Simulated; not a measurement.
# RuCl2 at 11 levels of theory: results, times and hardware

RuCl2 has 3 atoms, and is taken here as neutral and with spin multiplicity 1. A run at the CCSD(T)/def2-SVP level (67 basis functions) took 7.0 s, on 1 thread of an Arm Neoverse V1.

Neighbour distances: Ru–Cl 2.14 to 2.17 Å. The geometry need not be a minimum. Single points, computed with an electronic-structure code. Settings: def2-SVP (67 functions); core potential. Hardware for each run: 1 thread of an Arm Neoverse V1.

| Method | Energy (hartree) | Correlation energy (hartree) | Wall time | Notes |
| --- | --- | --- | --- | --- |
| PBE | −1014.64612 | – | 1.8 min | unrestricted |
| B97M-V | −1014.75530 | – | 3.8 min | unrestricted |
| r²SCAN | −1014.98274 | – | 4.2 min | unrestricted |
| HF | −1012.84225 | – | 25 s | unrestricted |
| HSE06 | −1014.66055 | – | 81 s | unrestricted |
| PBE0 | −1014.67668 | – | 99 s | unrestricted |
| ωB97M-V | −1014.85537 | – | 4.8 min | unrestricted |
| B2PLYP | −1014.48280 | – | 80 s | 14 frozen orbitals; unrestricted |
| MP2 | −1013.37322 | −0.57798 | 13 s | 10 frozen orbitals; also forces |
| RPA@PBE | −1013.49765 | −0.73837 | 93 s | 14 frozen orbitals; unrestricted |
| CCSD(T) | −1013.28534 | −0.49625 | 7.0 s | 14 frozen orbitals; unrestricted; no search from other starts |

No ratio to PBE is drawn for the higher levels, because of different settings or searches for a lower state. ⟨S²⟩ of the unrestricted determinant reaches 1.85, against 0.00 for a pure spin state. The T1 diagnostic reaches 0.083, so coupled cluster is less dependable here than usual.

The CCSD(T) run was launched with `dft run in.yaml --threads 1 --pin off --events-out ev --progress --plain --max-ram 2393MiB`.

Each time is the wall time of a single run on a shared host, where other jobs can slow it. The program was a development build of December 2026, and later builds may differ in speed. Unless noted, its times include a search for a lower state from other starts. The results hold for the settings shown, and need not be converged.
